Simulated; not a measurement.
# C2H7ClSi2: results and run times by method

C2H7ClSi2 (SMILES [SiH3]C=C[SiH2]Cl) has 12 atoms, and is taken here as neutral and with spin multiplicity 1. A run at the CCSD(T)/def2-TZVPP level (286 basis functions) finished in 2.8 min, on 4 threads of an Arm Neoverse V2.

Neighbour distances include: Si–Cl 2.06 Å, Si–C 1.85 to 1.87 Å, C–C 1.34 Å, Si–H 1.48 to 1.49 Å. Single points, computed with an electronic-structure code. Each one ran with 4 threads of an Arm Neoverse V2.

| Method | Basis | Energy (hartree) | Correlation energy (hartree) | HOMO–LUMO gap (eV) | Dipole (D) | Wall time | Notes |
| --- | --- | --- | --- | --- | --- | --- | --- |
| LDA | def2-TZVPP (286 functions) | −1115.10881 | – | 4.70 | – | 1.3 s |  |
| revPBE-D4 | def2-TZVPP (286 functions) | −1119.49123 | – | 4.87 | – | 2.0 s |  |
| B97M-V | def2-TZVPP (286 functions) | −1119.43027 | – | 5.36 | – | 9.0 s |  |
| r²SCAN-D4 | def2-TZVPP (286 functions) | −1119.56139 | – | 5.27 | 1.46 | 4.8 s | also forces |
| BHLYP-D4 | def2-TZVPP (286 functions) | −1119.66106 | – | 9.06 | – | 3.5 s |  |
| HSE06-D4 | def2-TZVPP (286 functions) | −1119.17771 | – | 6.21 | – | 3.6 s |  |
| PBE0-D4 | def2-TZVPP (286 functions) | −1119.20435 | – | 6.99 | – | 3.4 s |  |
| B2PLYP | def2-TZVPP (286 functions) | −1119.24668 | – | – | – | 6.0 s | 17 frozen orbitals |
| MP2 | def2-QZVPP (534 functions) | −1118.12549 | −0.81596 | – | – | 23 s | 17 frozen orbitals |
| RPA@PBE | def2-TZVPP (286 functions) | −1118.54671 | −1.33720 | – | – | 4.9 s | 17 frozen orbitals |
| CCSD(T) | def2-TZVPP (286 functions) | −1118.13542 | −0.86033 | – | – | 2.8 min | 17 frozen orbitals |

At the same numerical settings on the same kind of machine, B2PLYP/def2-TZVPP took about 4.6 times as long as LDA/def2-TZVPP, RPA@PBE/def2-TZVPP about 3.8 times and CCSD(T)/def2-TZVPP about 130 times. No ratio to LDA/def2-TZVPP is drawn for r²SCAN-D4/def2-TZVPP or MP2/def2-QZVPP, since the runs differ in settings.

The CCSD(T)/def2-TZVPP run was launched with `dft run in.yaml --threads 4 --pin off --events-out ev --progress --plain --max-ram 10444MiB`.

Each time is the wall time of a single run on a host shared with other jobs, which makes it rough. The times of the program are those of a development build of December 2026. Unless noted, its times include a search for a lower state from other starts. Results belong to these settings; their convergence is not shown here.
